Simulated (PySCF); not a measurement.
# How long does PBE0 take for C4H11GaN2?

C4H11GaN2 (SMILES CC#[N+][GaH2-][N](C)C) has 18 atoms, and is taken here as neutral and with spin multiplicity 1. An NMR calculation at the PBE0/pcSseg-1 level (198 basis functions) needed 50 s in PySCF, on 1 thread of an Arm Neoverse V1. Every run below took under five minutes.

Neighbour distances include: Ga–N 1.84 to 2.07 Å, C–N 1.15 to 1.45 Å, C–C 1.43 Å, Ga–H 1.53 Å. NMR calculations, computed with PySCF 2.14.0 (with in-house routines). Settings: density fitting.
- LC-ωPBE (6-31G*, 138 functions; also field gradients): 57 s on 1 thread of an Arm Neoverse N1; mean C shielding 149.3 ppm, mean H shielding 29.65 ppm, HOMO–LUMO gap 9.59 eV
- PBE0 (pcSseg-1, 198 functions; also field gradients, a triplet excitation and fields on a grid): 50 s on 1 thread of an Arm Neoverse V1; mean C shielding 129.9 ppm, mean H shielding 28.73 ppm, HOMO–LUMO gap 4.53 eV
- ωB97X (ANO-RCC-VDZP, 166 functions; continuum solvent, water): 2.8 min on 1 thread of an Arm Neoverse N1; mean C shielding 139.3 ppm, mean H shielding 29.01 ppm, HOMO–LUMO gap 9.73 eV

No ratio to LC-ωPBE/6-31G* is drawn for PBE0/pcSseg-1 or ωB97X/ANO-RCC-VDZP, since the runs differ in hardware or settings.

Times are wall-clock times, each measured once on a shared host, where other jobs can slow it. Results belong to these settings; their convergence is not shown here.
